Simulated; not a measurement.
# How long does r²SCAN take for Ga2SiH5F?

Ga2SiH5F has 9 atoms, and is taken here as neutral and with spin multiplicity 1. A run at the r²SCAN-D4/def2-SVP level (121 basis functions) needed 1.4 s, on 2 threads of an Intel Xeon 6975P-C (Granite Rapids). Every run below took under ten seconds.

Neighbour distances: Ga–Si 2.38 Å, Ga–F 1.96 to 2.21 Å, Ga–H 1.65 Å, Si–H 1.48 Å. Single points, computed with an electronic-structure code. Each run used 2 threads of an Intel Xeon 6975P-C (Granite Rapids).

| Method | Basis | Energy (hartree) | HOMO–LUMO gap (eV) | Wall time | Notes |
| --- | --- | --- | --- | --- | --- |
| r²SCAN-D4 | def2-SVP (121 functions) | −4241.34101 | 4.56 | 1.4 s | no search from other starts |
| HF | STO-3G (55 functions) | −4188.25012 | – | 1.4 s |  |

No cost ratio is given, since the runs differ in settings.

The r²SCAN-D4/def2-SVP run was launched with `dft run input.yaml --threads 2 --pin off --max-ram 4350MiB --events-out events.jsonl --progress --plain --runs-dir runs`.

Times are wall-clock times, each measured once on a shared host, where other jobs can slow it. The times of the program are those of a development build of December 2026. Unless noted, its times include a search for a lower state from other starts. Results belong to these settings; their convergence is not shown here.
